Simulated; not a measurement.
# What r²SCAN and B3LYP cost for WHOCl2F3

WHOCl2F3 (SMILES [OH][W]([F])([F])([F])([Cl])[Cl]) has 8 atoms, and is taken here as neutral and with spin multiplicity 3, which need not be its ground state. A run at the B3LYP-D3(BJ)/def2-TZVPD level (304 basis functions) took 2.0 min, on 4 threads of an Arm Neoverse V1. Every run below took under five minutes.

Neighbour distances: W–Cl 2.28 to 2.31 Å, W–F 1.85 Å, W–O 1.83 Å, O–H 0.96 Å. Single point with forces, run with an electronic-structure code. Settings: def2-TZVPD (304 functions); unrestricted; density fitting; core potential. B3LYP-D3(BJ) took 2.0 min on 4 threads of an Arm Neoverse V1. Result: energy −1363.26711 hartree, dipole 3.53 D.

Another geometry was used too. Neighbour distances: W–Cl 2.44 to 2.47 Å, W–F 1.88 to 1.94 Å, W–O 1.78 Å, O–H 0.97 Å. Single point, run with an electronic-structure code. Settings: def2-SVP (129 functions); unrestricted; no search from other starts; core potential. r²SCAN-D4 took 6.3 s on 2 threads of an Intel Xeon Platinum 8488C (Sapphire Rapids). Result: energy −1362.26429 hartree.

The B3LYP-D3(BJ)/def2-TZVPD run was launched with `dft run in.yaml --threads 4 --pin off --events-out ev --progress --plain --max-ram 11315MiB`.

Times are wall-clock times, each measured once on a host shared with other jobs, which makes it rough. The program was a development build of December 2026, and later builds may differ in speed. Unless noted, its times include a search for a lower state from other starts. Results belong to these settings; their convergence is not shown here.
